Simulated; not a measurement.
# Timings for In2Sb2: PBE, CCSD(T) and more

In2Sb2 has 4 atoms, and is taken here as neutral and with spin multiplicity 1. A run at the CCSD(T)/def2-SVP level (104 basis functions) finished in 8.5 s, on 4 threads of an Intel Xeon 6975P-C (Granite Rapids), building on an earlier run. Every run below took under a minute.

Neighbour distances: In–Sb 2.81 to 2.82 Å. Single points, computed with an electronic-structure code. Settings: no search from other starts; core potential; started from an earlier run. Hardware for each run: 4 threads of an Intel Xeon 6975P-C (Granite Rapids).

| Method | Basis | Energy (hartree) | Correlation energy (hartree) | HOMO–LUMO gap (eV) | Dipole (D) | Wall time | Notes |
| --- | --- | --- | --- | --- | --- | --- | --- |
| BLYP-D4 | def2-TZVP (200 functions) | −860.71511 | – | 0.22 | – | 1.4 s |  |
| PBE-D4 | def2-TZVP (200 functions) | −860.88545 | – | 0.27 | – | 1.2 s |  |
| r²SCAN-D4 | def2-TZVP (200 functions) | −861.19411 | – | 0.39 | – | 2.3 s |  |
| LC-ωPBE | def2-TZVP (200 functions) | −860.90550 | – | 5.13 | – | 2.9 s |  |
| PBE0-D4 | def2-TZVP (200 functions) | −860.88426 | – | 1.55 | 2.34 | 4.1 s | also forces |
| MP2 | def2-TZVP (200 functions) | −858.26628 | −1.27869 | – | – | 5.0 s | 16 frozen orbitals |
| RPA@PBE | def2-TZVP (200 functions) | −858.59646 | −1.66886 | – | – | 12 s | 16 frozen orbitals |
| CCSD(T) | def2-SVP (104 functions) | −857.41340 | −0.44825 | – | – | 8.5 s | 16 frozen orbitals |

No ratio to PBE-D4/def2-TZVP is drawn for the higher levels, because of different settings or a start from an earlier run.

The CCSD(T)/def2-SVP run was launched with `dft run in.yaml --threads 4 --pin off --events-out ev --progress --plain --max-ram 4787MiB`.

Times are wall-clock times, each measured once on a shared host, where other jobs can slow it. The times of the program are those of a development build of December 2026. The results hold for the settings shown, and need not be converged.
